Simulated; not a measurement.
Timings for MnSi48C48: PBEsol and HSE06

The system is a supercell of composition MnSi48C48 with a charge of +3 per cell. A run at the HSE06 level (97 atoms, 1×1×1 shifted k mesh) needed 37 s, on one NVIDIA GB200 GPU and 8 threads of an Arm Neoverse V2.

Cell: 97 atoms, edges of 9.234, 10.663 and 10.076 Å, angles of 90°, 10.23 Å³ per atom. Single point with forces, populations and analysis of states, computed with an electronic-structure code. Settings: plane waves to 420 eV with PAW; a 1×1×1 shifted k mesh; spin-polarised; symmetry off. HSE06 took 37 s on one NVIDIA GB200 GPU and 8 threads of an Arm Neoverse V2. Result: largest force 0.595 eV/Å.

At one k point in this cell, the results of HSE06 may be off. The forces show that the atoms are well away from equilibrium.

Starting cell: 97 atoms, edges of 9.234, 10.663 and 10.076 Å, angles of 90°, 10.23 Å³ per atom. Its atoms' positions may differ from those above. Relaxation of the atoms, run with an electronic-structure code. Further output: populations. Settings: plane waves to 420 eV with PAW; a 1×1×1 shifted k mesh; no spin polarisation; symmetry off. PBEsol took 6.4 s on one NVIDIA GB200 GPU and 8 threads of an Arm Neoverse V2. Result: gap 0.04 eV.

The HSE06 run was launched with:
    dft run in.yaml --threads 8 --pin off --max-ram 118750MiB --runs-dir r --events-out ev --progress --plain --backend cuda --devices 0, --max-vram 170GiB

Each time is the wall time of a single run on a shared host, where other jobs can slow it. Other jobs may have used the GPU too. The program was a development build of December 2026, and later builds may differ in speed. With spin, its times can include a search for a lower state. Gaps lie between the cell's highest filled and lowest empty level on the k mesh. Results belong to these settings; their convergence is not shown here.
